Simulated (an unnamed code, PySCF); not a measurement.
# The cost of calculations on C2H2F

C2H2F has 5 atoms, and is taken here with a charge of +1 and with spin multiplicity 1.

Neighbour distances: C–F 1.30 Å, C–C 1.31 Å, C–H 1.08 to 1.09 Å. Single points, run with the unnamed code. Settings: STO-3G (17 functions). Each one ran with 1 thread of an AMD EPYC 9R45 (Zen 5).

| Method | Energy (hartree) | Correlation energy (hartree) | Wall time | Notes |
| --- | --- | --- | --- | --- |
| PBE | −174.24773 | – | 0.36 s |  |
| revPBE | −174.40709 | – | 0.34 s |  |
| r²SCAN | −174.36886 | – | 0.68 s |  |
| HF | −173.57997 | – | 0.06 s |  |
| B3LYP | −174.42134 | – | 0.34 s |  |
| HSE06 | −174.25510 | – | 0.42 s |  |
| ωB97M-V | −174.43039 | – | 4.8 s |  |
| B2PLYP | −174.20577 | – | 0.50 s | 3 frozen orbitals |
| MP2 | −173.73832 | −0.15835 | 0.06 s | 3 frozen orbitals |
| RPA@PBE | −173.86923 | −0.31914 | 0.46 s | 3 frozen orbitals |
| CCSD(T) | −173.78697 | −0.20699 | 0.08 s | 3 frozen orbitals |
| CCSDT | −173.78791 | −0.20794 | 0.20 s | 3 frozen orbitals |
| CCSDT(Q) | −173.78875 | −0.20878 | 0.24 s | 3 frozen orbitals |
| CCSDTQ | −173.78836 | −0.20839 | 5.4 s | 3 frozen orbitals |
| full CI | −173.78826 | – | 29 s | 3 frozen orbitals |

At the same numerical settings on the same kind of machine, full CI took about 6.0 times as long as ωB97M-V. No ratio to ωB97M-V is drawn for the other higher levels, because of different settings or a very short run. CCSDTQ lies 1.39 millihartree below CCSD(T).

Another geometry was used too. Neighbour distances: C–F 1.21 Å, C–C 1.27 Å, C–H 1.11 Å. Single points, run with PySCF 2.14.0 (with in-house routines).

| Method | Basis | Energy (hartree) | Correlation energy (hartree) | HOMO–LUMO gap (eV) | Hardware | Notes |
| --- | --- | --- | --- | --- | --- | --- |
| PBE-D3(BJ) | def2-TZVP (105 functions) | −176.70117 | – | 3.46 | 1 thread, Arm Neoverse N1 | density fitting |
| r²SCAN-D3(BJ) | def2-TZVP (105 functions) | −176.80196 | – | 4.05 | 1 thread, Arm Neoverse N1 | density fitting |
| HF | ma-def2-TZVP (117 functions) | −175.99617 | – | 13.88 | 1 thread, Arm Neoverse V1 | density fitting |
| B3LYP-D3(BJ) | def2-TZVP (105 functions) | −176.89501 | – | 5.51 | 1 thread, Arm Neoverse N1 | density fitting |
| MP2 | ma-def2-TZVP (117 functions) | −176.52110 | −0.52487 | – | 1 thread, Arm Neoverse V1 | 3 frozen orbitals |
| CCSD(T) | ma-def2-TZVP (117 functions) | −176.56209 | −0.56585 | – | 1 thread, Arm Neoverse V1 | 3 frozen orbitals |

No ratio to PBE-D3(BJ)/def2-TZVP is drawn for the higher levels, because of different hardware or settings or a very short run. MP2/ma-def2-TZVP gives 93 % of the correlation energy of CCSD(T)/ma-def2-TZVP.

The full CI/STO-3G run was launched with `dft run run.yaml --threads 1 --pin off --max-ram 2610MiB --events-out events.jsonl --progress --plain --runs-dir runs`.

Each time is the wall time of a single run on a shared host, where other jobs can slow it. The times of the unnamed code are those of a development build of December 2026. Unless noted, its times include a search for a lower state from other starts. Results belong to these settings; their convergence is not shown here.
